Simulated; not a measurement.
SiN2H at 11 levels of theory: results, times and hardware

SiN2H has 4 atoms, and is taken here as neutral and with spin multiplicity 2. A run at the CCSDT(Q)/cc-pVDZ level (51 basis functions) needed 2.9 min, on 1 thread of an Arm Neoverse V2. Every run below took under five minutes.

Neighbour distances: Si–N 1.60 Å, N–N 1.25 Å, N–H 1.03 Å. Single points, computed with an electronic-structure code.

Method    Basis                       Energy (hartree)  Correlation energy (hartree)  Wall time  Hardware                                            Notes
PBE       cc-pVDZ (51 functions)      −399.25347        –                             1.5 s      1 thread, Arm Neoverse V2                           unrestricted
r²SCAN    cc-pVDZ (51 functions)      −399.43368        –                             3.2 s      1 thread, Arm Neoverse V2                           unrestricted
HF        cc-pVDZ (51 functions)      −398.33321        –                             1.1 s      1 thread, Arm Neoverse V2                           unrestricted
B3LYP     cc-pVDZ (51 functions)      −399.53397        –                             1.6 s      1 thread, Arm Neoverse V2                           unrestricted
PBE0      cc-pVDZ (51 functions)      −399.26839        –                             1.7 s      1 thread, Arm Neoverse V2                           unrestricted
ωB97M-V   cc-pVDZ (51 functions)      −399.46286        –                             7.5 s      1 thread, Arm Neoverse V2                           unrestricted
B2PLYP    cc-pVDZ (51 functions)      −399.28702        –                             2.5 s      1 thread, Arm Neoverse V2                           7 frozen orbitals; unrestricted
MP2       cc-pVDZ (51 functions)      −398.72490        −0.40872                      1.3 s      1 thread, Arm Neoverse V2                           7 frozen orbitals; restricted open-shell
RPA@PBE   cc-pVDZ (51 functions)      −398.92816        −0.63541                      2.4 s      1 thread, Arm Neoverse V2                           7 frozen orbitals; unrestricted
CCSD(T)   cc-pVDZ (51 functions)      −398.76351        −0.43030                      7.5 s      1 thread, Arm Neoverse V2                           7 frozen orbitals; unrestricted
CCSD(T)   def2-TZVPP (118 functions)  −398.90259        −0.52170                      8.0 s      1 × NVIDIA H100 + 2 threads, AMD EPYC 7R13 (Zen 3)  7 frozen orbitals; unrestricted
CCSDT(Q)  cc-pVDZ (51 functions)      −398.76803        −0.43481                      2.9 min    1 thread, Arm Neoverse V2                           7 frozen orbitals; unrestricted

No ratio to PBE/cc-pVDZ is drawn for the higher levels, because of different hardware or settings or searches for a lower state. ⟨S²⟩ of the unrestricted determinant reaches 1.00, against 0.75 for a pure spin state. CCSDT(Q)/cc-pVDZ lies 4.52 millihartree below CCSD(T)/cc-pVDZ. The T1 diagnostic reaches 0.053, so coupled cluster is less dependable here than usual.

The CCSDT(Q)/cc-pVDZ run was launched with:
    dft run in.yaml --threads 1 --pin off --events-out ev --progress --plain --max-ram 2393MiB

Each time is the wall time of a single run on a shared host, where other jobs can slow it. Other jobs may have used the GPU too. The program was a development build of December 2026, and later builds may differ in speed. Unless noted, its times include a search for a lower state from other starts. Results belong to these settings; their convergence is not shown here.
